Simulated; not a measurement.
# AlSiH7O4: results and run times by method

AlSiH7O4 (SMILES O[SiH2][O][AlH-]([OH])[OH2+]) has 13 atoms, and is taken here as neutral and with spin multiplicity 1. A run at the CCSD(T)/def2-SVP level (127 basis functions) took 15 s, on 2 threads of an Intel Xeon Platinum 8488C (Sapphire Rapids). Every run below took under a minute.

Neighbour distances include: Si–O 1.61 to 1.71 Å, Al–O 1.73 to 1.95 Å, Si–H 1.49 Å, Al–H 1.58 Å. Single points, run with an electronic-structure code. Hardware for each run: 2 threads of an Intel Xeon Platinum 8488C (Sapphire Rapids).

| Method | Basis | Energy (hartree) | Correlation energy (hartree) | Wall time | Notes |
| --- | --- | --- | --- | --- | --- |
| MP2 | def2-TZVPP (306 functions) | −835.99057 | −1.18866 | 8.4 s | 14 frozen orbitals |
| CCSD(T) | def2-SVP (127 functions) | −835.20875 | −0.98829 | 15 s | 14 frozen orbitals |

No ratio is drawn from the two times, since the runs differ in settings.

Another geometry was used too. Neighbour distances include: Si–O 1.59 to 1.67 Å, Al–O 1.65 to 1.93 Å, Si–H 1.46 Å, Al–H 1.51 Å. Single point, run with an electronic-structure code. Settings: def2-SVP (127 functions); no search from other starts. r²SCAN-D4 took 2.6 s on 2 threads of an Arm Neoverse V2. Result: energy −836.64687 hartree, HOMO–LUMO gap 6.76 eV.

The CCSD(T)/def2-SVP run was launched with `dft run input.yaml --threads 2 --pin off --max-ram 6090MiB --events-out events.jsonl --progress --plain --runs-dir runs`.

Times are wall-clock times, each measured once on a host shared with other jobs, which makes it rough. The program was a development build of December 2026, and later builds may differ in speed. Unless noted, its times include a search for a lower state from other starts. Results belong to these settings; their convergence is not shown here.
